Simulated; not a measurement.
The cost of calculations on Rb9O2

The system is a periodic cell of composition Rb9O2. A relaxation of cell and atoms at the r²SCAN level (22 atoms, 4×3×3 k mesh) finished in 2.8 min, on 6 threads of an Intel Xeon 6975P-C (Granite Rapids).

Starting cell: 22 atoms, space group P2_1/m, edges of 8.351, 14.023 and 11.685 Å, angles of 90°, 104.5° and 90°, 60.22 Å³ per atom. Relaxation of cell and atoms, run with an electronic-structure code. Settings: plane waves to 500 eV with PAW (an earlier set); a 4×3×3 k mesh; no spin polarisation. r²SCAN took 2.8 min on 6 threads of an Intel Xeon 6975P-C (Granite Rapids). Result: relaxed volume 62.04 Å³/atom, no gap.

Starting cell: 22 atoms, space group P2_1/m, edges of 8.427, 14.279 and 11.774 Å, angles of 90°, 105.5° and 90°, 62.05 Å³ per atom. Relaxation of cell and atoms, computed with an electronic-structure code. Settings: plane waves to 420 eV with PAW; a 6×4×4 k mesh; no spin polarisation. PBE took 6.9 min on 4 threads of an Intel Xeon 6975P-C (Granite Rapids). Result: relaxed volume 61.12 Å³/atom, no gap.

The r²SCAN run was launched with:
    dft run input.yaml --threads 6 --pin off --max-ram 14336MiB --backend cpu --events-out ev --progress --plain --runs-dir out

Times are wall-clock times, each measured once on a host shared with other jobs, which makes it rough. The program was a development build of December 2026, and later builds may differ in speed. The results hold for the settings shown, and need not be converged.
